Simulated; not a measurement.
# The cost of calculations on C2HBrO

C2HBrO has 5 atoms, and is taken here as neutral and with spin multiplicity 1. A run at the CCSD(T)/def2-TZVPP level (155 basis functions) needed 42 s, on 2 threads of an Arm Neoverse V2. Every run below took under a minute.

Neighbour distances: C–Br 1.88 Å, C–O 1.16 Å, C–C 1.31 Å, C–H 1.08 Å. Single points, run with an electronic-structure code. Hardware for each run: 2 threads of an Arm Neoverse V2.

| Method | Basis | Energy (hartree) | Correlation energy (hartree) | HOMO–LUMO gap (eV) | Dipole (D) | Wall time | Notes |
| --- | --- | --- | --- | --- | --- | --- | --- |
| LDA | def2-TZVPP (155 functions) | −2721.41710 | – | 2.41 | – | 0.80 s |  |
| revPBE-D4 | def2-TZVPP (155 functions) | −2725.96231 | – | 2.53 | – | 1.4 s |  |
| B97M-V | def2-TZVPP (155 functions) | −2725.72598 | – | 3.16 | – | 7.0 s |  |
| r²SCAN-D4 | def2-TZVPP (155 functions) | −2726.11309 | – | 2.90 | 1.19 | 3.8 s | also forces |
| HSE06-D4 | def2-TZVPP (155 functions) | −2725.73771 | – | 3.98 | – | 2.4 s |  |
| LC-ωPBE | def2-TZVPP (155 functions) | −2725.74416 | – | 9.81 | – | 1.9 s |  |
| PBE0-D4 | def2-TZVPP (155 functions) | −2725.74066 | – | 4.77 | – | 2.0 s |  |
| PBE-QIDH | def2-TZVPP (155 functions) | −2725.39939 | – | – | – | 4.0 s | 12 frozen orbitals |
| MP2 | def2-QZVPP (290 functions) | −2724.82545 | −1.15861 | – | – | 12 s | 12 frozen orbitals |
| RPA@PBE | def2-TZVPP (155 functions) | −2724.77924 | −1.21733 | – | – | 3.3 s | 12 frozen orbitals |
| CCSD(T) | def2-TZVPP (155 functions) | −2724.45841 | −0.84759 | – | – | 42 s | 12 frozen orbitals |

On like hardware and at like settings, PBE-QIDH/def2-TZVPP took about 2.8 times as long as revPBE-D4/def2-TZVPP, RPA@PBE/def2-TZVPP about 2.3 times and CCSD(T)/def2-TZVPP about 30 times. No ratio to revPBE-D4/def2-TZVPP is drawn for r²SCAN-D4/def2-TZVPP or MP2/def2-QZVPP, since the runs differ in settings.

The CCSD(T)/def2-TZVPP run was launched with `dft run in.yaml --threads 2 --pin off --events-out ev --progress --plain --max-ram 4352MiB`.

Each time is the wall time of a single run on a host shared with other jobs, which makes it rough. The program was a development build of December 2026, and later builds may differ in speed. Unless noted, its times include a search for a lower state from other starts. The results hold for the settings shown, and need not be converged.
